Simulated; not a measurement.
TiMoAl6 at 2 levels of theory: results, times and hardware

The system is a crystal of composition TiMoAl6. A relaxation of cell and atoms at the r²SCAN level (8 atoms, 10×10×6 k mesh) needed 2.2 min, on 1 thread of an Arm Neoverse V2. Every run below took under five minutes.

Starting cell: 8 atoms, space group P4/mmm, edges of 3.793, 3.793 and 8.409 Å, angles of 90°, 15.12 Å³ per atom. Relaxations of cell and atoms, run with an electronic-structure code. Settings: a 10×10×6 k mesh; no spin polarisation.

Method  Basis        Relaxed volume (Å³/atom)  Gap (eV)  Wall time  Hardware
PBE     PAW, 420 eV  15.43                     none      73 s       1 thread, Arm Neoverse V1
r²SCAN  PAW, 500 eV  15.14                     none      2.2 min    1 thread, Arm Neoverse V2

No ratio is drawn from the two times, since the runs differ in hardware and settings.

The r²SCAN run was launched with:
    dft run input.yaml --threads 1 --pin off --max-ram 2560MiB --backend cpu --events-out ev --progress --plain --runs-dir out

Times are wall-clock times, each measured once on a host shared with other jobs, which makes it rough. The times of the program are those of a development build of December 2026. The results hold for the settings shown, and need not be converged.
